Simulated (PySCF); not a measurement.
# C9H12N2O4S at 3 levels of theory: results, times and hardware

C9H12N2O4S (SMILES O=c1[nH]c(=S)ccn1C1CC(O)C(CO)O1) has 28 atoms, and is taken here as neutral and with spin multiplicity 1. An NMR calculation at the B3LYP/pcSseg-1 level (339 basis functions) took 6.7 min in PySCF, on 1 thread of an Intel Xeon Platinum 8259CL (Cascade Lake).

Neighbour distances include: C–S 1.64 Å, C–O 1.21 to 1.43 Å, C–N 1.37 to 1.46 Å, C–C 1.35 to 1.55 Å. NMR calculations, run with PySCF 2.14.0 (with in-house routines). Settings: pcSseg-1 (339 functions); density fitting. Each run used 1 thread of an Intel Xeon Platinum 8259CL (Cascade Lake).

| Method | Mean C shielding (ppm) | Mean H shielding (ppm) | HOMO–LUMO gap (eV) | Wall time |
| --- | --- | --- | --- | --- |
| PBE | 72.0 | 27.07 | 2.43 | 11 min |
| B3LYP | 69.5 | 27.31 | 4.01 | 6.7 min |
| PBE0 | 76.1 | 27.18 | 4.44 | 6.9 min |

No ratio to PBE is drawn for B3LYP or PBE0, because of possibly different loads on the hosts. A busy host probably lengthened the runs of PBE, B3LYP and PBE0.

Times are wall-clock times, each measured once on a host shared with other jobs, which makes it rough. Results belong to these settings; their convergence is not shown here.
